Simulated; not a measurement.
# What PBE and r²SCAN cost for Zr3Pb

The system is a crystal of composition Zr3Pb. A relaxation of cell and atoms at the r²SCAN level (8 atoms, 8×8×8 k mesh) needed 6.0 min, on 1 thread of an Arm Neoverse V1. Every run below took under ten minutes.

Starting cell: 8 atoms, space group Pm-3n, edges of 5.737 Å, angles of 90°, 23.60 Å³ per atom. Relaxations of cell and atoms, run with an electronic-structure code. Settings: an 8×8×8 k mesh; no spin polarisation.

| Method | Basis | Relaxed volume (Å³/atom) | Gap (eV) | Wall time | Hardware |
| --- | --- | --- | --- | --- | --- |
| PBE | PAW, 420 eV | 23.05 | none | 3.7 min | 1 thread, Intel Xeon Platinum 8259CL (Cascade Lake) |
| r²SCAN | PAW, 500 eV | 22.92 | none | 6.0 min | 1 thread, Arm Neoverse V1 |

No ratio is drawn from the two times, since the runs differ in hardware and settings.

The r²SCAN run was launched with `dft run input.yaml --threads 1 --pin off --max-ram 3072MiB --backend cpu --events-out ev --progress --plain --runs-dir out`.

Each time is the wall time of a single run on a host shared with other jobs, which makes it rough. The times of the program are those of a development build of December 2026. The results hold for the settings shown, and need not be converged.
